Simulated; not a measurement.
What PBE and CCSD(T) cost for BSiNH

BSiNH has 4 atoms, and is taken here with a charge of +1 and with spin multiplicity 3, which need not be its ground state. A run at the CCSD(T)/def2-QZVPP level (214 basis functions) needed 6.8 min, on 4 threads of an Arm Neoverse V1. Every run below took under ten minutes.

Neighbour distances: B–Si 1.93 Å, B–N 1.32 Å, Si–H 1.48 Å. Single points, run with an electronic-structure code.

Method            Basis                       Energy (hartree)  Correlation energy (hartree)  Wall time  Hardware                                            Notes
PBE               cc-pVDZ (51 functions)      −368.94203        –                             7.5 s      1 thread, Arm Neoverse V2                           unrestricted
r²SCAN            cc-pVDZ (51 functions)      −369.11861        –                             13 s       1 thread, Arm Neoverse V2                           unrestricted
HF                cc-pVDZ (51 functions)      −368.22264        –                             2.1 s      1 thread, Arm Neoverse V2                           unrestricted
B3LYP             cc-pVDZ (51 functions)      −369.21503        –                             3.4 s      1 thread, Arm Neoverse V2                           unrestricted
PBE0              cc-pVDZ (51 functions)      −368.96833        –                             3.4 s      1 thread, Arm Neoverse V2                           unrestricted
ωB97M-V           cc-pVDZ (51 functions)      −369.14319        –                             14 s       1 thread, Arm Neoverse V2                           unrestricted
B2PLYP            cc-pVDZ (51 functions)      −368.98676        –                             4.9 s      1 thread, Arm Neoverse V2                           7 frozen orbitals; unrestricted
MP2               cc-pVDZ (51 functions)      −368.46240        −0.25859                      3.8 s      1 thread, Arm Neoverse V2                           7 frozen orbitals; restricted open-shell
RPA@PBE           cc-pVDZ (51 functions)      −368.65603        −0.48383                      9.5 s      1 thread, Arm Neoverse V2                           7 frozen orbitals; unrestricted
SC-NEVPT2(10,10)  cc-pVDZ (51 functions)      −368.46455        –                             64 s       1 thread, Arm Neoverse V2                           frozen core; restricted open-shell
CCSD(T)           cc-pVDZ (51 functions)      −368.50993        −0.28729                      20 s       1 thread, Arm Neoverse V2                           7 frozen orbitals; unrestricted
CCSD(T)           def2-TZVPP (118 functions)  −368.59412        −0.34392                      31 s       1 × NVIDIA H100 + 2 threads, AMD EPYC 7R13 (Zen 3)  7 frozen orbitals; unrestricted
CCSD(T)           def2-QZVPP (214 functions)  −368.62457        −0.36289                      6.8 min    4 threads, Arm Neoverse V1                          7 frozen orbitals; unrestricted
CCSDT(Q)          cc-pVDZ (51 functions)      −368.51585        −0.29320                      95 s       1 thread, Arm Neoverse V2                           7 frozen orbitals; unrestricted

No ratio to PBE/cc-pVDZ is drawn for the higher levels, because of different hardware or settings or searches for a lower state. ⟨S²⟩ of the unrestricted determinant reaches 2.59, against 2.00 for a pure spin state. CCSDT(Q)/cc-pVDZ lies 5.92 millihartree below CCSD(T)/cc-pVDZ. The T1 diagnostic reaches 0.093, so coupled cluster is less dependable here than usual.

The CCSD(T)/def2-QZVPP run was launched with:
    dft run in.yaml --threads 4 --pin off --events-out ev --progress --plain --max-ram 9574MiB

Each time is the wall time of a single run on a host shared with other jobs, which makes it rough. Other jobs may have used the GPU too. The program was a development build of December 2026, and later builds may differ in speed. Unless noted, its times include a search for a lower state from other starts. Results belong to these settings; their convergence is not shown here.
